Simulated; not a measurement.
C3H3ClN2S: results and run times by method

C3H3ClN2S (SMILES Sn1cnc(Cl)c1) has 10 atoms, and is taken here as neutral and with spin multiplicity 1. A run at the CCSD(T)/def2-SVP level (121 basis functions) took 35 s, on 2 threads of an Intel Xeon at 2.5 GHz (Skylake/Cascade Lake).

Neighbour distances include: C–Cl 1.73 Å, N–S 1.72 Å, C–N 1.31 to 1.39 Å, C–C 1.38 Å. Single points, computed with an electronic-structure code. Each one ran with 2 threads of an Intel Xeon at 2.5 GHz (Skylake/Cascade Lake).

Method   Basis                       Energy (hartree)  Correlation energy (hartree)  Wall time  Notes
MP2      def2-TZVPP (281 functions)  −1082.57897       −1.23351                      26 s       15 frozen orbitals
CCSD(T)  def2-SVP (121 functions)    −1081.85104       −1.05809                      35 s       15 frozen orbitals

No cost ratio is given, since the runs differ in settings.

Another geometry was used too. Neighbour distances include: C–Cl 1.70 Å, N–S 1.71 Å, C–N 1.30 to 1.38 Å, C–C 1.36 Å. Single point, computed with an electronic-structure code. Settings: def2-SVP (121 functions); no search from other starts. r²SCAN-D4 took 4.5 s on 2 threads of an Intel Xeon at 2.5 GHz (Skylake/Cascade Lake). Result: energy −1083.37353 hartree, HOMO–LUMO gap 4.52 eV.

The CCSD(T)/def2-SVP run was launched with:
    dft run input.yaml --threads 2 --pin off --max-ram 5220MiB --events-out events.jsonl --progress --plain --runs-dir runs

Times are wall-clock times, each measured once on a host shared with other jobs, which makes it rough. The program was a development build of December 2026, and later builds may differ in speed. Unless noted, its times include a search for a lower state from other starts. The results hold for the settings shown, and need not be converged.
